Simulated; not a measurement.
# How long does r²SCAN take for CH2AlSeSi?

CH2AlSeSi (SMILES C#[Si][AlH][Se]) has 6 atoms, and is taken here as neutral and with spin multiplicity 2. A run at the r²SCAN-D4/def2-SVP level (92 basis functions) needed 4.8 s, on 2 threads of an Arm Neoverse V2.

Neighbour distances include: Al–Se 2.21 Å, Al–Si 2.47 Å, Si–C 1.71 Å, Al–H 1.56 Å. Single points, run with an electronic-structure code. Settings: unrestricted. Each run used 2 threads of an Arm Neoverse V2.

| Method | Basis | Energy (hartree) | Wall time | Notes |
| --- | --- | --- | --- | --- |
| r²SCAN-D4 | def2-SVP (92 functions) | −2972.09590 | 4.8 s | no search from other starts |
| HF | STO-3G (43 functions) | −2936.59921 | 2.0 s |  |

No cost ratio is given, since the runs differ in settings. ⟨S²⟩ of the unrestricted determinant reaches 2.21, against 0.75 for a pure spin state.

The r²SCAN-D4/def2-SVP run was launched with `dft run input.yaml --threads 2 --pin off --max-ram 4350MiB --events-out events.jsonl --progress --plain --runs-dir runs`.

Times are wall-clock times, each measured once on a host shared with other jobs, which makes it rough. The program was a development build of December 2026, and later builds may differ in speed. Unless noted, its times include a search for a lower state from other starts. Results belong to these settings; their convergence is not shown here.
